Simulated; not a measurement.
# YSi6: results and run times by method

YSi6 has 7 atoms, and is taken here with a charge of −1 and with spin multiplicity 1. A run at the PBE0-D4/def2-TZVPD level (298 basis functions) needed 17 s, on 4 threads of an Intel Xeon Platinum 8259CL (Cascade Lake).

Neighbour distances: Y–Si 2.74 to 3.54 Å, Si–Si 2.37 to 2.64 Å. Single points, computed with an electronic-structure code. Settings: def2-TZVPD (298 functions); no search from other starts; core potential. Each run used 4 threads of an Intel Xeon Platinum 8259CL (Cascade Lake).

| Method | Energy (hartree) | HOMO–LUMO gap (eV) | Wall time | Notes |
| --- | --- | --- | --- | --- |
| PBE-D4 | −1774.56572 | 0.47 | 7.5 s | started from an earlier run |
| r²SCAN-D4 | −1775.25338 | 0.67 | 18 s | started from an earlier run |
| PBE0-D4 | −1774.67671 | 1.54 | 17 s |  |

No ratio to PBE-D4 is drawn for r²SCAN-D4 or PBE0-D4, because of different settings or a start from an earlier run.

The PBE0-D4 run was launched with `dft run in.yaml --threads 4 --pin off --events-out ev --progress --plain --max-ram 8704MiB`.

Each time is the wall time of a single run on a shared host, where other jobs can slow it. The times of the program are those of a development build of December 2026. Results belong to these settings; their convergence is not shown here.
